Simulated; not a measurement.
The cost of calculations on CH3GeN

CH3GeN (SMILES C[N+]#[Ge-]) has 6 atoms, and is taken here as neutral and with spin multiplicity 1. A run at the CCSD(T)/def2-TZVPP level (152 basis functions) took 23 s, on 2 threads of an Arm Neoverse V2.

Neighbour distances: Ge–N 1.65 Å, C–N 1.41 Å, C–H 1.10 Å. Single points, run with an electronic-structure code. Hardware for each run: 2 threads of an Arm Neoverse V2.

Method   Basis                       Energy (hartree)  Correlation energy (hartree)  HOMO–LUMO gap (eV)  Dipole (D)  Wall time  Notes
PBE0     def2-TZVPD (155 functions)  −2171.30386       –                             5.88                0.07        2.4 s      also forces
CCSD(T)  def2-TZVPP (152 functions)  −2170.09015       −0.65734                      –                   –           23 s       11 frozen orbitals

No ratio is drawn from the two times, since the runs differ in settings.

Another geometry was used too. Neighbour distances: Ge–N 1.63 Å, C–N 1.42 Å, C–H 1.09 Å. Single point, computed with an electronic-structure code. Settings: def2-SVP (75 functions); no search from other starts. r²SCAN-D4 took 0.86 s on 2 threads of an Arm Neoverse V2. Result: energy −2171.25090 hartree.

The CCSD(T)/def2-TZVPP run was launched with:
    dft run input.yaml --threads 2 --pin off --max-ram 4350MiB --events-out events.jsonl --progress --plain --runs-dir runs

Each time is the wall time of a single run on a shared host, where other jobs can slow it. The program was a development build of December 2026, and later builds may differ in speed. Unless noted, its times include a search for a lower state from other starts. Results belong to these settings; their convergence is not shown here.
